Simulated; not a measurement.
# AlH2ClF: results and run times by method

AlH2ClF has 5 atoms, and is taken here as neutral and with spin multiplicity 2. A geometry optimisation at the B3LYP-D4/def2-SVP level (60 basis functions) needed 19 s, on 1 thread of an Intel Xeon 6975P-C (Granite Rapids).

Neighbour distances at the start: Cl–F 1.60 Å, Al–H 1.60 Å. No bond of normal length joins AlH2 and ClF, which come within 3.42 Å. Geometry optimisation, run with an electronic-structure code. Settings: def2-SVP (60 functions); unrestricted. B3LYP-D4 took 19 s on 1 thread of an Intel Xeon 6975P-C (Granite Rapids). Result: energy −803.34494 hartree, dipole 2.73 D.

Neighbour distances at the start: Cl–F 1.62 Å, Al–H 1.60 Å. No bond of normal length joins AlH2 and ClF, which come within 2.88 Å. Geometry optimisation, run with an electronic-structure code. Settings: def2-SVP (60 functions); unrestricted. r²SCAN-D4 took 44 s on 2 threads of an Arm Neoverse V2. Result: energy −803.26091 hartree, dipole 2.18 D.

The B3LYP-D4 run was launched with `dft run input.yaml --threads 1 --pin off --max-ram 2048MiB --backend cpu --events-out ev --progress --plain --runs-dir out`.

Times are wall-clock times, each measured once on a host shared with other jobs, which makes it rough. The program was a development build of December 2026, and later builds may differ in speed. Unless noted, its times include a search for a lower state from other starts. Results belong to these settings; their convergence is not shown here.
